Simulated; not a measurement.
How long does CCSD(T) take for CH5AlBF?

CH5AlBF has 9 atoms, and is taken here as neutral and with spin multiplicity 1. A run at the CCSD(T)/def2-TZVPP level (205 basis functions) took 63 s, on 2 threads of an AMD EPYC 7R32. Every run below took under five minutes.

Neighbour distances include: Al–B 2.05 Å, B–C 1.53 Å, Al–H 1.59 Å, F–H 0.94 Å. No bond of normal length joins CH4AlB and HF, which come within 2.27 Å. Single points, run with an electronic-structure code. Settings: def2-TZVPP (205 functions). Each one ran with 2 threads of an AMD EPYC 7R32.

Method     Energy (hartree)  Correlation energy (hartree)  HOMO–LUMO gap (eV)  Wall time  Notes
PBE-D4     −407.86611        –                             –                   2.1 s
r²SCAN-D4  −408.07867        –                             –                   3.9 s
B3LYP-D4   −408.23594        –                             –                   2.6 s
PBE0-D4    −407.89630        –                             2.29                2.7 s
ωB97M-V    −408.10152        –                             –                   8.5 s
CCSD(T)    −407.44835        −0.68418                      –                   63 s       8 frozen orbitals

With matching settings and hardware, r²SCAN-D4 took about 1.8 times as long as PBE-D4, ωB97M-V about 4.0 times and CCSD(T) about 29 times.

The CCSD(T) run was launched with:
    dft run in.yaml --threads 2 --pin off --events-out ev --progress --plain --max-ram 4352MiB

Times are wall-clock times, each measured once on a host shared with other jobs, which makes it rough. The program was a development build of December 2026, and later builds may differ in speed. Unless noted, its times include a search for a lower state from other starts. The results hold for the settings shown, and need not be converged.
